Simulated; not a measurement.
What PBE and CCSD(T) cost for GeSi2H6O2

GeSi2H6O2 has 11 atoms, and is taken here with a charge of +1 and with spin multiplicity 2. A run at the CCSD(T)/def2-TZVPP level (278 basis functions) took 48 s, on one NVIDIA H100 GPU and 2 threads of an AMD EPYC 7R13 (Zen 3). Every run below took under a minute.

Neighbour distances: Ge–O 1.77 to 1.79 Å, Si–O 1.64 to 1.65 Å, Si–H 1.48 to 1.49 Å. Single points, computed with an electronic-structure code. Settings: unrestricted. Each run used one NVIDIA H100 GPU and 2 threads of an AMD EPYC 7R13 (Zen 3).

Method     Basis                       Energy (hartree)  Correlation energy (hartree)  Wall time  Notes
PBE-D4     def2-TZVPP (278 functions)  −2809.13253       –                             28 s
r²SCAN-D4  def2-TZVPP (278 functions)  −2809.76740       –                             16 s
B3LYP-D4   def2-TZVPP (278 functions)  −2810.00955       –                             15 s
PBE0-D4    def2-TZVPP (278 functions)  −2809.22719       –                             11 s
ωB97M-V    def2-TZVPP (278 functions)  −2809.68153       –                             12 s
B2PLYP     def2-TZVPP (278 functions)  −2809.19171       –                             18 s       21 frozen orbitals
MP2        def2-QZVPP (523 functions)  −2807.64851       −1.23561                      34 s       21 frozen orbitals
CCSD(T)    def2-TZVPP (278 functions)  −2807.34206       −0.99822                      48 s       21 frozen orbitals

No ratio to PBE-D4/def2-TZVPP is drawn for the higher levels, because of different settings or searches for a lower state.

The CCSD(T)/def2-TZVPP run was launched with:
    dft run in.yaml --threads 2 --pin off --events-out ev --progress --plain --max-ram 32768MiB --backend cuda --devices 0, --max-vram 18GiB

Each time is the wall time of a single run on a host shared with other jobs, which makes it rough. Other jobs may have used the GPU too. The times of the program are those of a development build of December 2026. Unless noted, its times include a search for a lower state from other starts. Results belong to these settings; their convergence is not shown here.
